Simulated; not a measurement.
# C5H2FNS: results and run times by method

C5H2FNS (SMILES N#Cc1csc(F)c1) has 10 atoms, and is taken here as neutral and with spin multiplicity 1. A run at the CCSD(T)/def2-SVP level (126 basis functions) finished in 26 s, on 2 threads of an Intel Xeon at 2.7 GHz.

Neighbour distances include: C–S 1.73 to 1.75 Å, C–F 1.32 Å, C–N 1.16 Å, C–C 1.36 to 1.44 Å. Single points, run with an electronic-structure code. Hardware for each run: 2 threads of an Intel Xeon at 2.7 GHz.

| Method | Basis | Energy (hartree) | Correlation energy (hartree) | Wall time | Notes |
| --- | --- | --- | --- | --- | --- |
| MP2 | def2-TZVPP (287 functions) | −743.39732 | −1.37387 | 14 s | 12 frozen orbitals |
| CCSD(T) | def2-SVP (126 functions) | −742.65874 | −1.18038 | 26 s | 12 frozen orbitals |

No cost ratio is given, since the runs differ in settings.

Another geometry was used too. Neighbour distances include: C–S 1.71 to 1.73 Å, C–F 1.33 Å, C–N 1.15 Å, C–C 1.35 to 1.42 Å. Single point, computed with an electronic-structure code. Settings: def2-SVP (126 functions); no search from other starts. r²SCAN-D4 took 2.3 s on 2 threads of an Intel Xeon at 2.7 GHz. Result: energy −743.88486 hartree.

The CCSD(T)/def2-SVP run was launched with `dft run input.yaml --threads 2 --pin off --max-ram 4350MiB --events-out events.jsonl --progress --plain --runs-dir runs`.

Times are wall-clock times, each measured once on a shared host, where other jobs can slow it. The program was a development build of December 2026, and later builds may differ in speed. Unless noted, its times include a search for a lower state from other starts. Results belong to these settings; their convergence is not shown here.
